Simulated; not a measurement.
# Hf16Si16O63: results and run times by method

The system is a supercell of composition Hf16Si16O63 with a charge of −1 per cell. A run at the HSE06 level (95 atoms, 1×1×1 k mesh) needed 64 s, on one NVIDIA H100 GPU and 4 threads of an AMD EPYC 7R13 (Zen 3), building on an earlier run. Every run below took under five minutes.

Cell: 95 atoms, edges of 11.159 Å, angles of 106.9°, 106.9° and 114.8°, 11.19 Å³ per atom. Single points with forces, run with an electronic-structure code. Settings: a 1×1×1 k mesh; spin-polarised; total moment held. Hardware for each run: one NVIDIA H100 GPU and 4 threads of an AMD EPYC 7R13 (Zen 3).
- PBE (plane waves to 420 eV with PAW (an earlier set); started from an earlier run): 4.2 s; gap 0.57 eV, largest force 0.039 eV/Å, net moment 1.00 μB
- r²SCAN (plane waves to 500 eV with PAW (an earlier set)): 6.7 s; gap 0.91 eV, largest force 0.445 eV/Å, net moment 1.00 μB
- HSE06 (plane waves to 420 eV with PAW (an earlier set); started from an earlier run; also populations, field gradients and analysis of states): 64 s; gap 1.52 eV, largest force 0.549 eV/Å, net moment 1.00 μB

No ratio to PBE is drawn for r²SCAN or HSE06, since the runs differ in settings. From PBE to HSE06 the gap goes from 0.57 to 1.52 eV.

Each time is the wall time of a single run on a host shared with other jobs, which makes it rough. Other jobs may have used the GPU too. The program was a development build of December 2026, and later builds may differ in speed. With spin, its times can include a search for a lower state. Gaps lie between the cell's highest filled and lowest empty level on the k mesh. The 1×1×1 mesh is coarse, and a denser one would cost more. The results hold for the settings shown, and need not be converged.
